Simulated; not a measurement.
# What PBE and PBE0 cost for Cu2H3

Cu2H3 has 5 atoms, and is taken here with a charge of +1 and with spin multiplicity 3, which need not be its ground state. A run at the PBE0-D4/def2-TZVP level (108 basis functions) finished in 2.2 s, on 4 threads of an Arm Neoverse V2. Every run below took under ten seconds.

Neighbour distances: Cu–Cu 2.36 Å, Cu–H 1.51 to 1.65 Å. Single points, run with an electronic-structure code. Settings: def2-TZVP (108 functions); unrestricted; no search from other starts. Each run used 4 threads of an Arm Neoverse V2.
- PBE-D4 (started from an earlier run): 1.4 s; energy −3281.96030 hartree
- r²SCAN-D4 (started from an earlier run): 2.9 s; energy −3282.42509 hartree
- PBE0-D4: 2.2 s; energy −3281.94938 hartree

No ratio to PBE-D4 is drawn for r²SCAN-D4 or PBE0-D4, because of different settings or a start from an earlier run.

The PBE0-D4 run was launched with `dft run in.yaml --threads 4 --pin off --events-out ev --progress --plain --max-ram 3916MiB`.

Times are wall-clock times, each measured once on a shared host, where other jobs can slow it. The program was a development build of December 2026, and later builds may differ in speed. The results hold for the settings shown, and need not be converged.
